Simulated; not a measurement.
# Timings for C3H6AlLi: HF and r²SCAN

C3H6AlLi has 11 atoms, and is taken here as neutral and with spin multiplicity 1. A run at the r²SCAN-D4/def2-SVP level (99 basis functions) needed 5.1 s, on 2 threads of an AMD EPYC (Zen 3). Every run below took under ten seconds.

Neighbour distances include: Al–C 2.01 to 2.36 Å, Li–Al 2.60 Å, C–C 1.35 to 1.51 Å, Li–C 2.31 to 2.44 Å. Single points, run with an electronic-structure code. Each one ran with 2 threads of an AMD EPYC (Zen 3).

| Method | Basis | Energy (hartree) | Wall time | Notes |
| --- | --- | --- | --- | --- |
| r²SCAN-D4 | def2-SVP (99 functions) | −367.55757 | 5.1 s | no search from other starts |
| HF | STO-3G (35 functions) | −362.01212 | 0.98 s |  |

No cost ratio is given, since the runs differ in settings.

The r²SCAN-D4/def2-SVP run was launched with `dft run input.yaml --threads 2 --pin off --max-ram 4350MiB --events-out events.jsonl --progress --plain --runs-dir runs`.

Times are wall-clock times, each measured once on a host shared with other jobs, which makes it rough. The program was a development build of December 2026, and later builds may differ in speed. Unless noted, its times include a search for a lower state from other starts. Results belong to these settings; their convergence is not shown here.
